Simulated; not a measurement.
The cost of calculations on C2H6BeGe

C2H6BeGe has 10 atoms, and is taken here as neutral and with spin multiplicity 3, which need not be its ground state. A run at the PBE0/def2-TZVPD level (204 basis functions) finished in 15 s, on 2 threads of an Arm Neoverse V1. Every run below took under a minute.

Neighbour distances include: Ge–C 1.92 Å, Be–Ge 2.39 Å, Be–C 1.70 to 1.78 Å, Ge–H 1.73 Å. Single point, computed with an electronic-structure code. Settings: def2-TZVPD (204 functions); unrestricted. PBE0 took 15 s on 2 threads of an Arm Neoverse V1. Result: energy −2171.09301 hartree.

Another geometry was used too. Neighbour distances include: Ge–C 1.88 Å, Be–Ge 2.35 Å, Be–C 1.70 to 1.77 Å, Ge–H 1.70 Å. Single point, run with an electronic-structure code. Settings: def2-SVP (99 functions); unrestricted; no search from other starts. r²SCAN-D4 took 3.9 s on 2 threads of an Arm Neoverse V1. Result: energy −2171.04405 hartree.

The PBE0/def2-TZVPD run was launched with:
    dft run input.yaml --threads 2 --pin off --max-ram 4350MiB --events-out events.jsonl --progress --plain --runs-dir runs

Each time is the wall time of a single run on a shared host, where other jobs can slow it. The times of the program are those of a development build of December 2026. Unless noted, its times include a search for a lower state from other starts. The results hold for the settings shown, and need not be converged.
